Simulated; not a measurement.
# Pb7SnTe8: results and run times by method

The system is a periodic cell of composition Pb7SnTe8. A run at the HSE06 level (64 atoms, 1×1×1 shifted k mesh) finished in 2.5 min, on one NVIDIA H100 GPU and 4 threads of an AMD EPYC 7R13 (Zen 3). Every run below took under five minutes.

Cell: 64 atoms, edges of 12.854 Å, angles of 90°, 33.18 Å³ per atom. Single point with forces, populations, fields on a grid and analysis of states, computed with an electronic-structure code. Settings: plane waves to 420 eV with PAW; a 1×1×1 shifted k mesh; no spin polarisation; symmetry off. HSE06 took 2.5 min on one NVIDIA H100 GPU and 4 threads of an AMD EPYC 7R13 (Zen 3). Result: largest force 0.014 eV/Å.

At one k point in this cell, the results of HSE06 may be off.

Starting cell: 64 atoms, space group P1, edges of 12.843 Å, angles of 90°, 33.10 Å³ per atom. Relaxation of the atoms and part of the cell, computed with an electronic-structure code. Further output: populations and fields on a grid. Settings: plane waves to 420 eV with PAW; a 1×1×1 shifted k mesh; no spin polarisation; symmetry off. PBEsol took 37 s on one NVIDIA H100 GPU and 4 threads of an AMD EPYC 7R13 (Zen 3). Result: relaxed volume 33.18 Å³/atom, gap 1.10 eV.

A busy host probably lengthened the run of PBEsol.

The HSE06 run was launched with `dft run in.yaml --threads 4 --pin off --max-ram 61750MiB --runs-dir r --events-out ev --progress --plain --backend cuda --devices 0, --max-vram 37GiB`.

Each time is the wall time of a single run on a shared host, where other jobs can slow it. Other jobs may have used the GPU too. The times of the program are those of a development build of December 2026. Gaps are read on the k mesh, which can miss the band edges. The results hold for the settings shown, and need not be converged.
